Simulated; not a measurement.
# The cost of calculations on Mo18HTe35

The system is a supercell of composition Mo18HTe35. A run at the HSE06 level (54 atoms, 1×1×1 shifted k mesh) took 3.3 min, on one NVIDIA H100 GPU and 2 threads of an AMD EPYC 7R13 (Zen 3), building on an earlier run. Every run below took under five minutes.

Cell: 54 atoms, edges of 10.419, 10.419 and 13.773 Å, angles of 90°, 90° and 120°, 23.98 Å³ per atom. Single points with forces, computed with an electronic-structure code. Settings: a 1×1×1 shifted k mesh; spin-polarised; total moment held. Each one ran with one NVIDIA H100 GPU and 2 threads of an AMD EPYC 7R13 (Zen 3).

| Method | Basis | Gap (eV) | Largest force (eV/Å) | Net moment (μB) | Wall time | Notes |
| --- | --- | --- | --- | --- | --- | --- |
| PBE | PAW (an earlier set), 550 eV | 0.25 | 0.028 | 1.00 | 4.6 s |  |
| r²SCAN | PAW (an earlier set), 500 eV | 0.41 | 0.321 | 1.00 | 12 s |  |
| HSE06 | PAW (an earlier set), 420 eV | – | 0.577 | – | 3.3 min | started from an earlier run; also populations, field gradients and analysis of states |

No ratio to PBE is drawn for r²SCAN or HSE06, since the runs differ in settings. At one k point in this cell, the results of HSE06 may be off.

Each time is the wall time of a single run on a host shared with other jobs, which makes it rough. Other jobs may have used the GPU too. The program was a development build of December 2026, and later builds may differ in speed. With spin, its times can include a search for a lower state. Gaps lie between the cell's highest filled and lowest empty level on the k mesh. The results hold for the settings shown, and need not be converged.
